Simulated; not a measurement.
# C2H5GeN at 2 levels of theory: results, times and hardware

C2H5GeN has 9 atoms, and is taken here with a charge of +1 and with spin multiplicity 2. A run at the ωB97/def2-mTZVP level (108 basis functions) needed 33 s, on 2 threads of an AMD EPYC 7B13 (Zen 3). Every run below took under a minute.

Neighbour distances include: Ge–C 1.93 to 1.99 Å, C–N 1.25 Å, C–C 1.49 Å, Ge–H 1.53 Å. Single points with forces, computed with an electronic-structure code. Each run used 2 threads of an AMD EPYC 7B13 (Zen 3).

| Method | Basis | Energy (hartree) | Wall time | Notes |
| --- | --- | --- | --- | --- |
| RPBE | def2-TZVPP (211 functions) | −2210.53871 | 5.5 s | unrestricted |
| ωB97 | def2-mTZVP (108 functions) | −2210.71373 | 33 s | restricted open-shell |

No ratio is drawn from the two times, since the runs differ in settings.

The ωB97/def2-mTZVP run was launched with `dft run in.yaml --threads 2 --pin off --events-out ev --progress --plain --max-ram 4352MiB`.

Each time is the wall time of a single run on a shared host, where other jobs can slow it. The times of the program are those of a development build of December 2026. Unless noted, its times include a search for a lower state from other starts. The results hold for the settings shown, and need not be converged.
